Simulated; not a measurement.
K6: results and run times by method

K6 has 6 atoms, and is taken here with a charge of −1 and with spin multiplicity 2. A run at the PBE0/def2-TZVPD level (216 basis functions) finished in 57 s, on 4 threads of an Arm Neoverse V1, building on an earlier run. Every run below took under five minutes.

Neighbour distances: K–K 4.37 to 4.57 Å. Single points, run with an electronic-structure code. Settings: def2-TZVPD (216 functions); unrestricted; no search from other starts; started from an earlier run. Hardware for each run: 4 threads of an Arm Neoverse V1.

Method  Energy (hartree)  Wall time
PBE     −3598.27713       47 s
r²SCAN  −3599.33978       2.7 min
PBE0    −3598.55452       57 s

No ratio to PBE is drawn for r²SCAN or PBE0, because of a start from an earlier run. The highest filled level lies above zero in at least one run, where the extra charge is then held only by the finite basis. ⟨S²⟩ of the unrestricted determinant reaches 1.39, against 0.75 for a pure spin state.

The PBE0 run was launched with:
    dft run in.yaml --threads 4 --pin off --events-out ev --progress --plain --max-ram 3916MiB

Each time is the wall time of a single run on a shared host, where other jobs can slow it. The program was a development build of December 2026, and later builds may differ in speed. Results belong to these settings; their convergence is not shown here.
